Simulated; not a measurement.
# How long does r²SCAN take for TiSi2?

The system is a periodic cell of composition TiSi2. A run at the r²SCAN level (24 atoms, 5×3×3 k mesh) needed 19 s, on 8 threads of an Intel Xeon Platinum 8259CL (Cascade Lake). Every run below took under a minute.

Cell: 24 atoms, space group Fddd, edges of 5.950, 9.814 and 9.568 Å, angles of 75.7°, 53.1° and 51.2°, 14.18 Å³ per atom. Single points with forces and stress, computed with an electronic-structure code. Settings: a 5×3×3 k mesh; no spin polarisation.

| Method | Basis | Gap (eV) | Pressure (GPa) | Largest force (eV/Å) | Wall time | Hardware |
| --- | --- | --- | --- | --- | --- | --- |
| LDA | PAW (an earlier set), 420 eV | none | −7.0 | 0.078 | 13 s | 8 threads, Intel Xeon Platinum 8259CL (Cascade Lake) |
| PBEsol | PAW (an earlier set), 420 eV | none | −4.0 | 0.063 | 11 s | 8 threads, Intel Xeon Platinum 8259CL (Cascade Lake) |
| r²SCAN | PAW (an earlier set), 500 eV | none | −2.2 | 0.042 | 19 s | 8 threads, Intel Xeon Platinum 8259CL (Cascade Lake) |
| r²SCAN | PAW (an earlier set), 500 eV | none | −2.2 | 0.042 | 5.7 s | 1 × NVIDIA H100 + 2 threads, AMD EPYC 7R13 (Zen 3) |

No ratio to LDA is drawn for r²SCAN (CPU) or r²SCAN (GPU), since the runs differ in hardware or settings.

The r²SCAN (CPU) run was launched with `dft run input.yaml --threads 8 --pin off --max-ram 19783MiB --backend cpu --events-out ev --progress --plain --runs-dir out`.

Times are wall-clock times, each measured once on a shared host, where other jobs can slow it. Other jobs may have used the GPU too. The program was a development build of December 2026, and later builds may differ in speed. Results belong to these settings; their convergence is not shown here.
